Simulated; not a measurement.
# How long does r²SCAN take for WCl6?

The system is a crystal of composition WCl6. A relaxation of cell and atoms at the r²SCAN+rVV10 level (7 atoms, 4×4×4 k mesh) took 89 s, on 4 threads of an Arm Neoverse N1. Every run below took under ten minutes.

Starting cell: 7 atoms, space group Im-3m, edges of 7.102 Å, angles of 109.5°, 39.39 Å³ per atom. Relaxation of cell and atoms, computed with an electronic-structure code. Settings: plane waves to 500 eV with PAW; a 4×4×4 k mesh; no spin polarisation. r²SCAN+rVV10 took 89 s on 4 threads of an Arm Neoverse N1. Result: relaxed volume 34.39 Å³/atom, gap 2.13 eV.

Starting cell: 7 atoms, space group P1, edges of 7.055, 7.172 and 7.140 Å, angles of 108.8°, 109° and 109.7°, 40.14 Å³ per atom. Relaxation of cell and atoms, run with an electronic-structure code. Settings: plane waves to 420 eV with PAW; a 4×4×4 k mesh; no spin polarisation. PBEsol took 5.0 min on 4 threads of an Arm Neoverse N1. Result: relaxed volume 28.19 Å³/atom, gap 1.61 eV.

The r²SCAN+rVV10 run was launched with `dft run input.yaml --threads 4 --pin off --max-ram 4608MiB --backend cpu --events-out ev --progress --plain --runs-dir out`.

Times are wall-clock times, each measured once on a host shared with other jobs, which makes it rough. The program was a development build of December 2026, and later builds may differ in speed. Gaps are read on the k mesh, which can miss the band edges. The results hold for the settings shown, and need not be converged.
